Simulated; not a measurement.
# What PBE and CCSD(T) cost for CH4AlO

CH4AlO has 7 atoms, and is taken here with a charge of −1 and with spin multiplicity 1. A run at the CCSD(T)/def2-TZVPPD level (193 basis functions) finished in 38 s, on 2 threads of an Arm Neoverse V2. Every run below took under a minute.

Neighbour distances: Al–O 1.64 Å, C–H 1.09 to 1.10 Å. No bond of normal length joins CH4 and AlO, which come within 2.08 Å. Single points, computed with an electronic-structure code. Settings: def2-TZVPPD (193 functions). Each one ran with 2 threads of an Arm Neoverse V2.

| Method | Energy (hartree) | Correlation energy (hartree) | HOMO–LUMO gap (eV) | Wall time | Notes |
| --- | --- | --- | --- | --- | --- |
| PBE-D4 | −358.01105 | – | – | 1.8 s |  |
| r²SCAN-D4 | −358.18634 | – | – | 3.4 s |  |
| B3LYP-D4 | −358.31938 | – | – | 2.5 s |  |
| PBE0-D4 | −358.02941 | – | 4.57 | 2.3 s |  |
| ωB97M-V | −358.21116 | – | – | 8.0 s |  |
| CCSD(T) | −357.62965 | −0.57497 | – | 38 s | 7 frozen orbitals |

At the same numerical settings on the same kind of machine, r²SCAN-D4 took about 1.9 times as long as PBE-D4, ωB97M-V about 4.5 times and CCSD(T) about 21 times.

The CCSD(T) run was launched with `dft run in.yaml --threads 2 --pin off --events-out ev --progress --plain --max-ram 4352MiB`.

Times are wall-clock times, each measured once on a shared host, where other jobs can slow it. The times of the program are those of a development build of December 2026. Unless noted, its times include a search for a lower state from other starts. Results belong to these settings; their convergence is not shown here.
